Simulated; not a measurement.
# What PBE0 and CCSD(T) cost for CHClMgTe

CHClMgTe (SMILES [Cl][Mg-]1[CH]=[Te+]1) has 5 atoms, and is taken here as neutral and with spin multiplicity 1. A run at the CCSD(T)/def2-TZVP level (156 basis functions) needed 69 s, on 2 threads of an Intel Xeon at 2.7 GHz.

Neighbour distances include: Mg–Te 2.90 Å, C–Te 2.03 Å, Mg–Cl 2.21 Å, Mg–C 2.07 Å. Single points, computed with an electronic-structure code. Settings: core potential. Hardware for each run: 2 threads of an Intel Xeon at 2.7 GHz.
- PBE0 (def2-TZVPD, 186 functions; also forces): 9.6 s; energy −966.77924 hartree, HOMO–LUMO gap 3.07 eV, dipole 3.14 D
- CCSD(T) (def2-TZVP, 156 functions; 11 frozen orbitals): 69 s; energy −965.66151 hartree, correlation energy −1.03440 hartree

No cost ratio is given, since the runs differ in settings.

The CCSD(T)/def2-TZVP run was launched with `dft run input.yaml --threads 2 --pin off --max-ram 4350MiB --events-out events.jsonl --progress --plain --runs-dir runs`.

Each time is the wall time of a single run on a host shared with other jobs, which makes it rough. The times of the program are those of a development build of December 2026. Unless noted, its times include a search for a lower state from other starts. The results hold for the settings shown, and need not be converged.
